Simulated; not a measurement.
# AlBSi: results and run times by method

AlBSi has 3 atoms, and is taken here with a charge of +1 and with spin multiplicity 2. A run at the RPA@PBE/cc-pVTZ level (98 basis functions) finished in 17 s, on one NVIDIA H100 GPU and 2 threads of an AMD EPYC 7R13 (Zen 3). Every run below took under a minute.

Neighbour distances: Al–Si 2.51 Å, B–Si 1.84 Å. Single points, computed with an electronic-structure code. Settings: cc-pVTZ (98 functions); unrestricted.

| Method | Energy (hartree) | Correlation energy (hartree) | Wall time | Hardware | Notes |
| --- | --- | --- | --- | --- | --- |
| PBE | −555.98801 | – | 8.5 s | 1 × NVIDIA H100 + 2 threads, AMD EPYC 7R13 (Zen 3) |  |
| r²SCAN | −556.23478 | – | 7.5 s | 1 × NVIDIA H100 + 2 threads, AMD EPYC 7R13 (Zen 3) |  |
| HF | −555.13773 | – | 16 s | 1 thread, AMD EPYC 7R13 (Zen 3) |  |
| B3LYP | −556.34971 | – | 16 s | 1 × NVIDIA H100 + 2 threads, AMD EPYC 7R13 (Zen 3) |  |
| PBE0 | −556.03661 | – | 13 s | 1 × NVIDIA H100 + 2 threads, AMD EPYC 7R13 (Zen 3) |  |
| ωB97M-V | −556.26257 | – | 9.0 s | 1 × NVIDIA H100 + 2 threads, AMD EPYC 7R13 (Zen 3) |  |
| B2PLYP | −556.04485 | – | 18 s | 1 × NVIDIA H100 + 2 threads, AMD EPYC 7R13 (Zen 3) | 11 frozen orbitals |
| RPA@PBE | −555.48915 | −0.38578 | 17 s | 1 × NVIDIA H100 + 2 threads, AMD EPYC 7R13 (Zen 3) | 11 frozen orbitals |

No ratio to PBE is drawn for the higher levels, because of searches for a lower state. ⟨S²⟩ of the unrestricted determinant reaches 1.88, against 0.75 for a pure spin state.

The RPA@PBE run was launched with `dft run in.yaml --threads 2 --pin off --events-out ev --progress --plain --max-ram 16896MiB --backend cuda --devices 0, --max-vram 18GiB`.

Times are wall-clock times, each measured once on a shared host, where other jobs can slow it. Other jobs may have used the GPU too. The program was a development build of December 2026, and later builds may differ in speed. Unless noted, its times include a search for a lower state from other starts. The results hold for the settings shown, and need not be converged.
